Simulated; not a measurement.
# Timings for C5H6OS: r²SCAN, CCSD(T) and more

C5H6OS (SMILES CC#CC(S)C=O) has 13 atoms, and is taken here as neutral and with spin multiplicity 1. A run at the CCSD(T)/def2-SVP level (132 basis functions) took 44 s, on 2 threads of an Arm Neoverse V1.

Neighbour distances include: C–S 1.85 Å, C–O 1.20 Å, C–C 1.21 to 1.54 Å, S–H 1.35 Å. Single points, run with an electronic-structure code. Each one ran with 2 threads of an Arm Neoverse V1.

| Method | Basis | Energy (hartree) | Correlation energy (hartree) | Wall time | Notes |
| --- | --- | --- | --- | --- | --- |
| MP2 | def2-TZVPP (312 functions) | −666.46398 | −1.20045 | 16 s | 11 frozen orbitals |
| CCSD(T) | def2-SVP (132 functions) | −665.88182 | −1.06131 | 44 s | 11 frozen orbitals |

No cost ratio is given, since the runs differ in settings.

Another geometry was used too. Neighbour distances include: C–S 1.84 Å, C–O 1.20 Å, C–C 1.20 to 1.51 Å, S–H 1.33 Å. Single point, run with an electronic-structure code. Settings: def2-SVP (132 functions); no search from other starts. r²SCAN-D4 took 3.3 s on 2 threads of an Arm Neoverse V1. Result: energy −666.96655 hartree, HOMO–LUMO gap 3.70 eV.

The CCSD(T)/def2-SVP run was launched with `dft run input.yaml --threads 2 --pin off --max-ram 5220MiB --events-out events.jsonl --progress --plain --runs-dir runs`.

Times are wall-clock times, each measured once on a shared host, where other jobs can slow it. The program was a development build of December 2026, and later builds may differ in speed. Unless noted, its times include a search for a lower state from other starts. Results belong to these settings; their convergence is not shown here.
